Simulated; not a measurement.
What PBE and CCSD(T) cost for CH4Al2Si

CH4Al2Si has 8 atoms, and is taken here as neutral and with spin multiplicity 1. A run at the CCSD(T)/def2-TZVPP level (213 basis functions) finished in 56 s, on 2 threads of an Arm Neoverse V2. Every run below took under a minute.

Neighbour distances include: Al–Si 2.28 to 2.45 Å, Si–C 1.78 Å, Al–C 1.86 Å, Al–H 1.58 to 1.59 Å. Single points, computed with an electronic-structure code. Settings: def2-TZVPP (213 functions). Each one ran with 2 threads of an Arm Neoverse V2.

Method     Energy (hartree)  Correlation energy (hartree)  HOMO–LUMO gap (eV)  Wall time  Notes
PBE-D4     −814.33828        –                             –                   3.2 s
r²SCAN-D4  −814.70283        –                             –                   6.5 s
B3LYP-D4   −814.88572        –                             –                   4.1 s
PBE0-D4    −814.41141        –                             3.85                4.2 s
ωB97M-V    −814.72533        –                             –                   14 s
CCSD(T)    −813.39415        −0.49152                      –                   56 s       16 frozen orbitals

With matching settings and hardware, r²SCAN-D4 took about 2.1 times as long as PBE-D4, ωB97M-V about 4.4 times and CCSD(T) about 18 times.

The CCSD(T) run was launched with:
    dft run in.yaml --threads 2 --pin off --events-out ev --progress --plain --max-ram 4352MiB

Each time is the wall time of a single run on a host shared with other jobs, which makes it rough. The times of the program are those of a development build of December 2026. Unless noted, its times include a search for a lower state from other starts. Results belong to these settings; their convergence is not shown here.
